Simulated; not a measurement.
# C4H7InO at 11 levels of theory: results, times and hardware

C4H7InO has 13 atoms, and is taken here as neutral and with spin multiplicity 1. A run at the CCSD(T)/def2-TZVPP level (303 basis functions) finished in 11 s, on one NVIDIA H100 GPU and 2 threads of an AMD EPYC 7R13 (Zen 3). Every run below took under a minute.

Neighbour distances include: In–O 2.11 Å, In–C 2.13 to 2.68 Å, C–O 1.33 Å, C–C 1.31 to 1.32 Å. Single points, run with an electronic-structure code. Settings: core potential. Each run used one NVIDIA H100 GPU and 2 threads of an AMD EPYC 7R13 (Zen 3).

| Method | Basis | Energy (hartree) | Correlation energy (hartree) | HOMO–LUMO gap (eV) | Dipole (D) | Wall time | Notes |
| --- | --- | --- | --- | --- | --- | --- | --- |
| LDA | def2-TZVPP (303 functions) | −419.69918 | – | 3.02 | – | 6.5 s |  |
| revPBE-D4 | def2-TZVPP (303 functions) | −422.03382 | – | 3.17 | – | 6.5 s |  |
| B97M-V | def2-TZVPP (303 functions) | −422.00833 | – | 3.56 | – | 9.5 s |  |
| r²SCAN-D4 | def2-TZVPP (303 functions) | −421.96292 | – | 3.58 | 2.18 | 7.5 s | also forces |
| HSE06-D4 | def2-TZVPP (303 functions) | −421.73738 | – | 4.41 | – | 7.0 s |  |
| LC-ωPBE | def2-TZVPP (303 functions) | −421.88945 | – | 9.70 | – | 7.5 s |  |
| PBE0-D4 | def2-TZVPP (303 functions) | −421.75194 | – | 5.17 | – | 8.1 s |  |
| B2PLYP | def2-TZVPP (303 functions) | −421.61143 | – | – | – | 8.0 s | 9 frozen orbitals |
| MP2 | def2-QZVPP (577 functions) | −421.07725 | −1.43080 | – | – | 9.5 s | 9 frozen orbitals |
| RPA@PBE | def2-TZVPP (303 functions) | −421.40936 | −1.85500 | – | – | 9.5 s | 9 frozen orbitals |
| CCSD(T) | def2-TZVPP (303 functions) | −420.89625 | −1.26180 | – | – | 11 s | 9 frozen orbitals |

No ratio to LDA/def2-TZVPP is drawn for the higher levels, because of different settings or a GPU on a shared host.

The CCSD(T)/def2-TZVPP run was launched with `dft run in.yaml --threads 2 --pin off --events-out ev --progress --plain --max-ram 32768MiB --backend cuda --devices 0, --max-vram 18GiB`.

Each time is the wall time of a single run on a host shared with other jobs, which makes it rough. Other jobs may have used the GPU too. The program was a development build of December 2026, and later builds may differ in speed. Unless noted, its times include a search for a lower state from other starts. Results belong to these settings; their convergence is not shown here.
